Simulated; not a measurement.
Timings for C2H6O3: PBE, CCSD(T) and more

C2H6O3 (SMILES OCC(O)O) has 11 atoms, and is taken here as neutral and with spin multiplicity 1. A run at the CCSD(T)/def2-TZVPP level (239 basis functions) finished in 2.6 min, on 4 threads of an Arm Neoverse V1. Every run below took under five minutes.

Neighbour distances: C–O 1.39 to 1.41 Å, C–C 1.52 Å, O–H 0.96 to 0.97 Å, C–H 1.09 to 1.10 Å. Single points, run with an electronic-structure code. Each one ran with 4 threads of an Arm Neoverse V1.

Method     Basis                       Energy (hartree)  Correlation energy (hartree)  HOMO–LUMO gap (eV)  Dipole (D)  Wall time  Notes
PBE-D4     def2-TZVPP (239 functions)  −305.28820        –                             6.35                0.99        2.2 s      also forces
r²SCAN-D4  def2-TZVPP (239 functions)  −305.46747        –                             7.37                1.01        4.4 s      also forces
PBE0-D4    def2-TZVPP (239 functions)  −305.29636        –                             8.91                –           2.4 s
ωB97M-V    def2-TZVPP (239 functions)  −305.51871        –                             12.83               1.05        9.0 s      also forces
ωB97X-V    def2-TZVPP (239 functions)  −305.52695        –                             13.36               –           6.5 s
B2PLYP     def2-TZVPP (239 functions)  −305.40591        –                             –                   –           4.4 s      5 frozen orbitals
MP2        def2-QZVPP (465 functions)  −305.10497        −1.14677                      –                   –           21 s       5 frozen orbitals
CCSD(T)    def2-TZVPP (239 functions)  −305.07366        −1.12958                      –                   –           2.6 min    5 frozen orbitals

With matching settings and hardware, r²SCAN-D4/def2-TZVPP took about 2.0 times as long as PBE-D4/def2-TZVPP, and ωB97M-V/def2-TZVPP about 4.1 times. No ratio to PBE-D4/def2-TZVPP is drawn for the other higher levels, since the runs differ in settings.

The CCSD(T)/def2-TZVPP run was launched with:
    dft run in.yaml --threads 4 --pin off --events-out ev --progress --plain --max-ram 10444MiB

Each time is the wall time of a single run on a shared host, where other jobs can slow it. The program was a development build of December 2026, and later builds may differ in speed. Unless noted, its times include a search for a lower state from other starts. Results belong to these settings; their convergence is not shown here.
